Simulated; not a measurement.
# SrMgSe2 at 5 levels of theory: results, times and hardware

The system is a crystal of composition SrMgSe2. A run at the G₀W₀@PBE level (4 atoms, 4×4×2 k mesh) needed 97 s, on 2 threads of an AMD EPYC 7R43 (Zen 3). Every run below took under five minutes.

Cell: 4 atoms, space group P4/mmm, edges of 4.210, 4.210 and 5.949 Å, angles of 90°, 26.37 Å³ per atom. Single points, run with an electronic-structure code. Settings: no spin polarisation. Hardware for each run: 2 threads of an AMD EPYC 7R43 (Zen 3).

| Method | Basis | k mesh | Gap (eV) | Pressure (GPa) | Wall time | Notes |
| --- | --- | --- | --- | --- | --- | --- |
| PBE | PAW, 420 eV | 6×6×4 | 0.89 | 0.7 | 5.5 s | also forces, stress, bands on a path and fields on a grid |
| r²SCAN | PAW, 500 eV | 6×6×4 | 1.59 | 0.0 | 7.3 s | also forces, stress, bands on a path and fields on a grid |
| HSE06 | PAW, 420 eV | 4×4×4 | 1.74 | −0.2 | 77 s | also forces, stress and bands on a path |
| PBE0 | PAW, 420 eV | 4×4×4 | 2.38 | −0.2 | 77 s | also forces, stress, bands on a path and fields on a grid |
| G₀W₀@PBE | PAW, 420 eV | 4×4×2 | 1.74 | – | 97 s | 314 empty bands; screening to 120 eV; contour deformation |

No ratio to PBE is drawn for the higher levels, since the runs differ in settings. The 1.74 eV of G₀W₀@PBE is a quasiparticle gap; its starting point has 0.90 eV.

Starting cell: 4 atoms, space group P4/mmm, edges of 4.229, 4.229 and 5.978 Å, angles of 90°, 26.73 Å³ per atom. Relaxation of cell and atoms, computed with an electronic-structure code. Settings: plane waves to 500 eV with PAW; a 6×6×4 k mesh; no spin polarisation. r²SCAN took 18 s on 2 threads of an AMD EPYC 7R43 (Zen 3). Result: relaxed volume 26.37 Å³/atom, gap 1.59 eV.

The G₀W₀@PBE run was launched with `dft run input.yaml --threads 2 --pin off --max-ram 2211MiB --backend cpu --events-out ev --progress --plain --runs-dir out`.

Times are wall-clock times, each measured once on a shared host, where other jobs can slow it. The program was a development build of December 2026, and later builds may differ in speed. Gaps are read on the k mesh, which can miss the band edges. The results hold for the settings shown, and need not be converged.
